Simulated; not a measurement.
# AlN2H3S: results and run times by method

AlN2H3S (SMILES N#[N+][AlH2-][SH]) has 7 atoms, and is taken here as neutral and with spin multiplicity 1. A run at the CCSD(T)/def2-TZVP level (154 basis functions) took 16 s, on 2 threads of an Arm Neoverse V2. Every run below took under a minute.

Neighbour distances include: Al–S 2.22 Å, Al–N 2.24 Å, N–N 1.11 Å, S–H 1.36 Å. Single points, computed with an electronic-structure code. Each one ran with 2 threads of an Arm Neoverse V2.

| Method | Basis | Energy (hartree) | Correlation energy (hartree) | HOMO–LUMO gap (eV) | Dipole (D) | Wall time | Notes |
| --- | --- | --- | --- | --- | --- | --- | --- |
| PBE0 | def2-TZVPD (190 functions) | −751.66240 | – | 5.17 | 2.30 | 3.9 s | also forces |
| CCSD(T) | def2-TZVP (154 functions) | −750.92754 | −0.69854 | – | – | 16 s | 12 frozen orbitals |

No ratio is drawn from the two times, since the runs differ in settings.

Another geometry was used too. Neighbour distances include: Al–S 2.22 Å, Al–N 1.95 Å, N–N 1.10 Å, S–H 1.33 Å. Single point, computed with an electronic-structure code. Settings: def2-SVP (79 functions); no search from other starts. r²SCAN-D4 took 1.1 s on 2 threads of an Arm Neoverse V2. Result: energy −751.56758 hartree.

The CCSD(T)/def2-TZVP run was launched with `dft run input.yaml --threads 2 --pin off --max-ram 4350MiB --events-out events.jsonl --progress --plain --runs-dir runs`.

Each time is the wall time of a single run on a host shared with other jobs, which makes it rough. The program was a development build of December 2026, and later builds may differ in speed. Unless noted, its times include a search for a lower state from other starts. The results hold for the settings shown, and need not be converged.
